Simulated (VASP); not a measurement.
# MgCuPO4: results and run times by method

The system is a crystal of composition MgCuPO4. A run at the r²SCAN level (7 atoms, 8×8×8 k mesh) needed 15 min in VASP, with 1 MPI rank on an Intel Xeon.

Cell: 7 atoms, space group I-4, edges of 5.037 Å, angles of 120°, 120° and 89.9°, 12.91 Å³ per atom. Single points with forces and stress, computed with VASP 6.6.1. Settings: an 8×8×8 k mesh; no spin polarisation.

| Method | Basis | Gap (eV) | Pressure (GPa) | Largest force (eV/Å) | Wall time | Hardware | Notes |
| --- | --- | --- | --- | --- | --- | --- | --- |
| PBE | PAW (Cu, Mg, O, P), 600 eV | 0.78 | 0.8 | 0.054 | 3.6 min | 1 MPI rank, AMD EPYC (Zen 5) | also fields on a grid |
| r²SCAN | PAW (Cu, Mg, O, P), 660 eV | 1.06 | −4.3 | 0.591 | 15 min | 1 MPI rank, Intel Xeon |  |

No cost ratio is given, since the runs differ in hardware and settings. The time of r²SCAN includes a first step with PBE, which took 4.3 min.

Each step of the r²SCAN run was launched with `mpirun -np 1 vasp_std > vasp.out`.

Times are wall-clock times, each measured once on a host shared with other jobs, which makes it rough. Gaps are read on the k mesh, which can miss the band edges. The results hold for the settings shown, and need not be converged.
